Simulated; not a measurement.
# The cost of calculations on Ga16CAs16NH5

The system is a slab of composition Ga16CAs16NH5. A run at the HSE06-D3(BJ) level (39 atoms, 2×2×1 k mesh) finished in 51 s, on one NVIDIA H100 GPU and 4 threads of an AMD EPYC 7R13 (Zen 3).

Cell: 39 atoms, edges of 7.995, 11.306 and 21.496 Å, angles of 90°. Single points, run with an electronic-structure code. Settings: a 2×2×1 k mesh; no spin polarisation. Each one ran with one NVIDIA H100 GPU and 4 threads of an AMD EPYC 7R13 (Zen 3).
- RPBE (plane waves to 420 eV with PAW; also forces): 10 s; gap 0.61 eV, largest force 1.693 eV/Å
- revPBE-D3(BJ) (plane waves to 420 eV with PAW; also forces): 3.5 s; gap 0.60 eV, largest force 1.438 eV/Å
- r²SCAN+rVV10 (plane waves to 500 eV with PAW; also forces): 17 s; gap 0.74 eV, largest force 1.679 eV/Å
- HSE06-D3(BJ) (plane waves to 420 eV with PAW): 51 s; gap 1.15 eV

No ratio to RPBE is drawn for r²SCAN+rVV10 or HSE06-D3(BJ), since the runs differ in settings. From RPBE to HSE06-D3(BJ) the gap goes from 0.61 to 1.15 eV. The forces show that the atoms are well away from equilibrium.

Times are wall-clock times, each measured once on a shared host, where other jobs can slow it. Other jobs may have used the GPU too. The program was a development build of December 2026, and later builds may differ in speed. Gaps lie between the cell's highest filled and lowest empty level on the k mesh. The results hold for the settings shown, and need not be converged.
